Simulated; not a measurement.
# C3H5NO: results and run times by method

C3H5NO (SMILES C1=NCOC1) has 10 atoms, and is taken here as neutral and with spin multiplicity 1. A run at the CCSD(T)/def2-TZVPP level (225 basis functions) needed 2.0 min, on 2 threads of an AMD EPYC 7B13 (Zen 3). Every run below took under five minutes.

Neighbour distances: C–O 1.41 to 1.42 Å, C–N 1.26 to 1.44 Å, C–C 1.50 Å, C–H 1.09 to 1.10 Å. Single points, computed with an electronic-structure code. Each run used 2 threads of an AMD EPYC 7B13 (Zen 3).

| Method | Basis | Energy (hartree) | Correlation energy (hartree) | HOMO–LUMO gap (eV) | Dipole (D) | Wall time | Notes |
| --- | --- | --- | --- | --- | --- | --- | --- |
| LDA | def2-TZVPP (225 functions) | −245.30476 | – | 4.26 | – | 1.4 s |  |
| revPBE-D4 | def2-TZVPP (225 functions) | −247.31754 | – | 4.44 | – | 2.2 s |  |
| B97M-V | def2-TZVPP (225 functions) | −247.33528 | – | 5.15 | – | 8.5 s |  |
| r²SCAN-D4 | def2-TZVPP (225 functions) | −247.22845 | – | 4.91 | 1.47 | 4.9 s | also forces |
| CAM-B3LYP-D4 | def2-TZVPP (225 functions) | −247.25840 | – | 9.66 | – | 3.3 s |  |
| HSE06-D4 | def2-TZVPP (225 functions) | −247.07479 | – | 6.24 | – | 3.0 s |  |
| PBE0-D4 | def2-TZVPP (225 functions) | −247.08793 | – | 7.03 | – | 2.9 s |  |
| B2PLYP | def2-TZVPP (225 functions) | −247.16838 | – | – | – | 6.0 s | 5 frozen orbitals |
| MP2 | def2-QZVPP (435 functions) | −246.88246 | −0.97952 | – | – | 24 s | 5 frozen orbitals |
| RPA@PBE | def2-TZVPP (225 functions) | −247.29136 | −1.45360 | – | – | 6.0 s | 5 frozen orbitals |
| CCSD(T) | def2-TZVPP (225 functions) | −246.87531 | −0.98355 | – | – | 2.0 min | 5 frozen orbitals |

At the same numerical settings on the same kind of machine, B2PLYP/def2-TZVPP took about 4.3 times as long as LDA/def2-TZVPP, RPA@PBE/def2-TZVPP about 4.3 times and CCSD(T)/def2-TZVPP about 87 times. No ratio to LDA/def2-TZVPP is drawn for r²SCAN-D4/def2-TZVPP or MP2/def2-QZVPP, since the runs differ in settings.

The CCSD(T)/def2-TZVPP run was launched with `dft run in.yaml --threads 2 --pin off --events-out ev --progress --plain --max-ram 4352MiB`.

Times are wall-clock times, each measured once on a host shared with other jobs, which makes it rough. The times of the program are those of a development build of December 2026. Unless noted, its times include a search for a lower state from other starts. Results belong to these settings; their convergence is not shown here.
